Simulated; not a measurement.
# Timings for BaGe2: PBE and r²SCAN

The system is a crystal of composition BaGe2. A relaxation of cell and atoms at the r²SCAN level (3 atoms, 6×6×6 k mesh) took 79 s, on 1 thread of a virtual AMD Turin (Zen 5).

Starting cell: 3 atoms, space group I4/mmm, edges of 5.743 Å, angles of 138.6°, 138.6° and 59.9°, 27.29 Å³ per atom. Relaxations of cell and atoms, run with an electronic-structure code. Settings: a 6×6×6 k mesh; no spin polarisation.

| Method | Basis | Relaxed volume (Å³/atom) | Gap (eV) | Wall time | Hardware |
| --- | --- | --- | --- | --- | --- |
| PBE | PAW, 420 eV | 26.58 | none | 53 s | 1 thread, Arm Neoverse V1 |
| r²SCAN | PAW, 500 eV | 26.14 | none | 79 s | 1 thread, virtual AMD Turin (Zen 5) |

No ratio is drawn from the two times, since the runs differ in hardware and settings.

The r²SCAN run was launched with `dft run input.yaml --threads 1 --pin off --max-ram 3072MiB --backend cpu --events-out ev --progress --plain --runs-dir out`.

Each time is the wall time of a single run on a shared host, where other jobs can slow it. The program was a development build of December 2026, and later builds may differ in speed. Results belong to these settings; their convergence is not shown here.
